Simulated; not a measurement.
# How long does CCSD(T) take for GeSi3H9O3F?

GeSi3H9O3F (SMILES [F][Ge]([O][SiH3])([O][SiH3])[O][SiH3]) has 17 atoms, and is taken here as neutral and with spin multiplicity 1. A run at the CCSD(T)/def2-TZVPP level (424 basis functions) needed 18 s, on one NVIDIA H100 GPU and 4 threads of an AMD EPYC 7R13 (Zen 3). Every run below took under a minute.

Neighbour distances: Ge–F 1.71 Å, Ge–O 1.73 Å, Si–O 1.65 Å, Si–H 1.48 to 1.49 Å. Single points, run with an electronic-structure code. Hardware for each run: one NVIDIA H100 GPU and 4 threads of an AMD EPYC 7R13 (Zen 3).

| Method | Basis | Energy (hartree) | Correlation energy (hartree) | HOMO–LUMO gap (eV) | Dipole (D) | Wall time | Notes |
| --- | --- | --- | --- | --- | --- | --- | --- |
| LDA | def2-TZVPP (424 functions) | −3267.87439 | – | 5.37 | – | 2.9 s |  |
| BLYP-D4 | def2-TZVPP (424 functions) | −3276.84625 | – | 5.62 | – | 3.2 s |  |
| B97M-V | def2-TZVPP (424 functions) | −3276.11215 | – | 6.26 | – | 7.0 s |  |
| r²SCAN-D4 | def2-TZVPP (424 functions) | −3276.59187 | – | 6.36 | 1.24 | 5.5 s | also forces |
| CAM-B3LYP-D4 | def2-TZVPP (424 functions) | −3276.89734 | – | 10.50 | – | 3.5 s |  |
| HSE06-D4 | def2-TZVPP (424 functions) | −3275.82718 | – | 7.29 | – | 5.5 s |  |
| PBE0-D4 | def2-TZVPP (424 functions) | −3275.86159 | – | 8.07 | – | 5.5 s |  |
| B2PLYP | def2-TZVPP (424 functions) | −3275.90678 | – | – | – | 3.3 s | 28 frozen orbitals |
| MP2 | def2-QZVPP (797 functions) | −3273.92105 | −1.93690 | – | – | 6.5 s | 28 frozen orbitals |
| RPA@PBE | def2-TZVPP (424 functions) | −3274.29612 | −2.53883 | – | – | 5.5 s | 28 frozen orbitals |
| CCSD(T) | def2-TZVPP (424 functions) | −3273.57201 | −1.67550 | – | – | 18 s | 28 frozen orbitals |

No ratio to LDA/def2-TZVPP is drawn for the higher levels, because of different settings or a GPU on a shared host.

The CCSD(T)/def2-TZVPP run was launched with `dft run in.yaml --threads 4 --pin off --events-out ev --progress --plain --max-ram 66560MiB --backend cuda --devices 0, --max-vram 37GiB`.

Times are wall-clock times, each measured once on a shared host, where other jobs can slow it. Other jobs may have used the GPU too. The times of the program are those of a development build of December 2026. Unless noted, its times include a search for a lower state from other starts. Results belong to these settings; their convergence is not shown here.
